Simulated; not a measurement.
# C5H8Si2 at 3 levels of theory: results, times and hardware

C5H8Si2 (SMILES C#CC[SiH2]C#C[SiH3]) has 15 atoms, and is taken here as neutral and with spin multiplicity 1. A run at the CCSD(T)/def2-SVP level (146 basis functions) took 24 s, on 4 threads of an Arm Neoverse V1. Every run below took under a minute.

Neighbour distances: Si–C 1.83 to 1.90 Å, C–C 1.21 to 1.45 Å, Si–H 1.49 Å, C–H 1.07 to 1.10 Å. Single points, run with an electronic-structure code. Hardware for each run: 4 threads of an Arm Neoverse V1.

| Method | Basis | Energy (hartree) | Correlation energy (hartree) | Wall time | Notes |
| --- | --- | --- | --- | --- | --- |
| MP2 | def2-TZVPP (351 functions) | −772.87281 | −1.01408 | 11 s | 15 frozen orbitals |
| CCSD(T) | def2-SVP (146 functions) | −772.37128 | −0.93572 | 24 s | 15 frozen orbitals |

No ratio is drawn from the two times, since the runs differ in settings.

Another geometry was used too. Neighbour distances: Si–C 1.85 to 1.92 Å, C–C 1.20 to 1.44 Å, Si–H 1.46 to 1.47 Å, C–H 1.05 to 1.09 Å. Single point, computed with an electronic-structure code. Settings: def2-SVP (146 functions); no search from other starts. r²SCAN-D4 took 1.8 s on 4 threads of an Arm Neoverse V1. Result: energy −773.70347 hartree.

The CCSD(T)/def2-SVP run was launched with `dft run input.yaml --threads 4 --pin off --max-ram 7830MiB --events-out events.jsonl --progress --plain --runs-dir runs`.

Each time is the wall time of a single run on a host shared with other jobs, which makes it rough. The program was a development build of December 2026, and later builds may differ in speed. Unless noted, its times include a search for a lower state from other starts. Results belong to these settings; their convergence is not shown here.
